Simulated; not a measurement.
# GaSi2H3Cl at 2 levels of theory: results, times and hardware

GaSi2H3Cl (SMILES [SiH][Ga]([SiH2])[Cl]) has 7 atoms, and is taken here as neutral and with spin multiplicity 2. A run at the r²SCAN-D4/def2-SVP level (101 basis functions) finished in 4.5 s, on 2 threads of an Intel Xeon Platinum 8259CL (Cascade Lake).

Neighbour distances: Ga–Cl 2.28 Å, Ga–Si 2.42 to 2.45 Å, Si–H 1.51 to 1.52 Å. Single points, run with an electronic-structure code. Settings: unrestricted. Each one ran with 2 threads of an Intel Xeon Platinum 8259CL (Cascade Lake).
- r²SCAN-D4 (def2-SVP, 101 functions; no search from other starts): 4.5 s; energy −2965.13814 hartree
- HF (STO-3G, 48 functions): 14 s; energy −2928.49512 hartree

No cost ratio is given, since the runs differ in settings. ⟨S²⟩ of the unrestricted determinant reaches 1.66, against 0.75 for a pure spin state.

The r²SCAN-D4/def2-SVP run was launched with `dft run input.yaml --threads 2 --pin off --max-ram 4350MiB --events-out events.jsonl --progress --plain --runs-dir runs`.

Each time is the wall time of a single run on a host shared with other jobs, which makes it rough. The times of the program are those of a development build of December 2026. Unless noted, its times include a search for a lower state from other starts. Results belong to these settings; their convergence is not shown here.
